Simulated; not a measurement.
# C2H7GeLi: results and run times by method

C2H7GeLi has 11 atoms, and is taken here as neutral and with spin multiplicity 1. A run at the r²SCAN-D4/def2-SVP level (104 basis functions) needed 2.5 s, on 2 threads of an Arm Neoverse V1. Every run below took under ten seconds.

Neighbour distances include: Ge–C 2.05 Å, Li–Ge 2.63 Å, C–C 1.52 Å, Ge–H 1.76 Å. Single points, computed with an electronic-structure code. Each one ran with 2 threads of an Arm Neoverse V1.

| Method | Basis | Energy (hartree) | Wall time | Notes |
| --- | --- | --- | --- | --- |
| r²SCAN-D4 | def2-SVP (104 functions) | −2164.51659 | 2.5 s | no search from other starts |
| HF | STO-3G (40 functions) | −2137.90164 | 0.22 s |  |

No ratio is drawn from the two times, since the runs differ in settings.

The r²SCAN-D4/def2-SVP run was launched with `dft run input.yaml --threads 2 --pin off --max-ram 4350MiB --events-out events.jsonl --progress --plain --runs-dir runs`.

Times are wall-clock times, each measured once on a shared host, where other jobs can slow it. The times of the program are those of a development build of December 2026. Unless noted, its times include a search for a lower state from other starts. Results belong to these settings; their convergence is not shown here.
